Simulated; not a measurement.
# Timings for Be11: PBE, MP2 and more

Be11 has 11 atoms, and is taken here with a charge of +1 and with spin multiplicity 2. A run at the MP2/def2-TZVP level (209 basis functions) took 8.0 s, on 4 threads of an Arm Neoverse V2, building on an earlier run.

Neighbour distances: Be–Be 2.04 to 2.35 Å. Single points, computed with an electronic-structure code. Settings: def2-TZVP (209 functions); unrestricted; no search from other starts; started from an earlier run. Each one ran with 4 threads of an Arm Neoverse V2.

| Method | Energy (hartree) | Correlation energy (hartree) | Wall time | Notes |
| --- | --- | --- | --- | --- |
| LDA | −159.64261 | – | 2.8 s |  |
| PBE | −161.54617 | – | 7.0 s | also forces |
| r²SCAN | −161.77070 | – | 32 s |  |
| HF | −160.55534 | – | 8.5 s |  |
| PBE0 | −161.58704 | – | 20 s |  |
| B2PLYP | −161.69461 | – | 37 s | no frozen orbitals |
| MP2 | −161.36091 | −0.80557 | 8.0 s | no frozen orbitals |

No ratio to PBE is drawn for the higher levels, since the runs differ in settings. ⟨S²⟩ of the unrestricted determinant reaches 1.64, against 0.75 for a pure spin state.

The MP2 run was launched with `dft run in.yaml --threads 4 --pin off --events-out ev --progress --plain --max-ram 4787MiB`.

Times are wall-clock times, each measured once on a shared host, where other jobs can slow it. The times of the program are those of a development build of December 2026. The results hold for the settings shown, and need not be converged.
